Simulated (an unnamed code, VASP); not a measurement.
# How long does r²SCAN take for RhCd?

The system is a crystal of composition RhCd. A relaxation of cell and atoms at the r²SCAN level (2 atoms, 6×6×6 k mesh) finished in 11 s in the unnamed code, on 1 thread of a virtual AMD Turin (Zen 5).

Starting cell: 2 atoms, space group Pm-3m, edges of 3.060 Å, angles of 90°, 14.33 Å³ per atom. Relaxation of cell and atoms, run with the unnamed code. Settings: plane waves to 500 eV with PAW; a 6×6×6 k mesh; no spin polarisation. r²SCAN took 11 s on 1 thread of a virtual AMD Turin (Zen 5). Result: relaxed volume 16.29 Å³/atom, no gap.

Starting cell: 2 atoms, space group Pm-3m, edges of 3.105 Å, angles of 90°, 14.97 Å³ per atom. Relaxation of cell and atoms, run with VASP 6.6.1. Settings: plane waves to 500 eV with PAW (Cd, Rh_pv); a 6×6×6 k mesh; no spin polarisation; PBEsol. Result: relaxed volume 16.11 Å³/atom, no gap.

The r²SCAN run was launched with `dft run input.yaml --threads 1 --pin off --max-ram 2560MiB --backend cpu --events-out ev --progress --plain --runs-dir out`.

Each time is the wall time of a single run on a host shared with other jobs, which makes it rough. The times of the unnamed code are those of a development build of December 2026. The results hold for the settings shown, and need not be converged.
